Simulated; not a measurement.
# What HF and r²SCAN cost for CCl3F

CCl3F (SMILES ClCl.F[C]Cl) has 5 atoms, and is taken here as neutral and with spin multiplicity 1. A run at the r²SCAN-D4/def2-SVP level (82 basis functions) needed 2.4 s, on 1 thread of an Arm Neoverse V1.

Neighbour distances: Cl–Cl 2.01 Å, C–Cl 1.70 Å, C–F 1.33 Å. No bond of normal length joins CClF and Cl2, which come within 2.34 Å. Single points, run with an electronic-structure code. Hardware for each run: 1 thread of an Arm Neoverse V1.
- r²SCAN-D4 (def2-SVP, 82 functions; no search from other starts): 2.4 s; energy −1517.68661 hartree
- HF (STO-3G, 37 functions): 0.22 s; energy −1499.00245 hartree

No cost ratio is given, since the runs differ in settings.

The r²SCAN-D4/def2-SVP run was launched with `dft run input.yaml --threads 1 --pin off --max-ram 2610MiB --events-out events.jsonl --progress --plain --runs-dir runs`.

Each time is the wall time of a single run on a host shared with other jobs, which makes it rough. The program was a development build of December 2026, and later builds may differ in speed. Unless noted, its times include a search for a lower state from other starts. Results belong to these settings; their convergence is not shown here.
